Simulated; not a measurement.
# What r²SCAN and CCSD(T) cost for C2H12GeSi2

C2H12GeSi2 (SMILES C[SiH]([GeH3])C[SiH3]) has 17 atoms, and is taken here as neutral and with spin multiplicity 1. A run at the CCSD(T)/def2-SVP level (156 basis functions) took 2.9 min, on 2 threads of an AMD EPYC (Zen 3). Every run below took under five minutes.

Neighbour distances include: Ge–Si 2.39 Å, Si–C 1.88 to 1.89 Å, Ge–H 1.54 Å, Si–H 1.50 Å. Single points, computed with an electronic-structure code. Each one ran with 2 threads of an AMD EPYC (Zen 3).

| Method | Basis | Energy (hartree) | Correlation energy (hartree) | Wall time | Notes |
| --- | --- | --- | --- | --- | --- |
| MP2 | def2-TZVPP (362 functions) | −2736.90286 | −0.88053 | 62 s | 21 frozen orbitals |
| CCSD(T) | def2-SVP (156 functions) | −2736.30000 | −0.83492 | 2.9 min | 21 frozen orbitals |

No cost ratio is given, since the runs differ in settings.

Another geometry was used too. Neighbour distances include: Ge–Si 2.35 Å, Si–C 1.90 Å, Ge–H 1.50 Å, Si–H 1.47 Å. Single point, computed with an electronic-structure code. Settings: def2-SVP (156 functions); no search from other starts. r²SCAN-D4 took 11 s on 2 threads of an AMD EPYC (Zen 3). Result: energy −2738.81583 hartree, HOMO–LUMO gap 7.11 eV.

The CCSD(T)/def2-SVP run was launched with `dft run input.yaml --threads 2 --pin off --max-ram 5220MiB --events-out events.jsonl --progress --plain --runs-dir runs`.

Times are wall-clock times, each measured once on a host shared with other jobs, which makes it rough. The program was a development build of December 2026, and later builds may differ in speed. Unless noted, its times include a search for a lower state from other starts. The results hold for the settings shown, and need not be converged.
